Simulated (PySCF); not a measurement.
The cost of calculations on C4H14AlBO

C4H14AlBO (SMILES CB(C)C[O+](C)[AlH3-]) has 21 atoms, and is taken here as neutral and with spin multiplicity 1. An NMR calculation at the PBE0/pcSseg-1 level (196 basis functions) finished in 33 s in PySCF, on 1 thread of an Arm Neoverse V1. Every run below took under a minute.

Neighbour distances include: Al–O 1.98 Å, C–O 1.41 to 1.44 Å, B–C 1.56 to 1.58 Å, Al–H 1.61 Å. NMR calculations, computed with PySCF 2.14.0 (with in-house routines). Settings: pcSseg-1 (196 functions); density fitting. Each one ran with 1 thread of an Arm Neoverse V1.

Method     Mean C shielding (ppm)  Mean H shielding (ppm)  HOMO–LUMO gap (eV)  Wall time  Notes
CAM-B3LYP  141.4                   28.70                   8.83                44 s
PBE0       143.3                   28.60                   6.28                33 s       also field gradients

No ratio is drawn from the two times, since the runs differ in settings.

Times are wall-clock times, each measured once on a shared host, where other jobs can slow it. The results hold for the settings shown, and need not be converged.
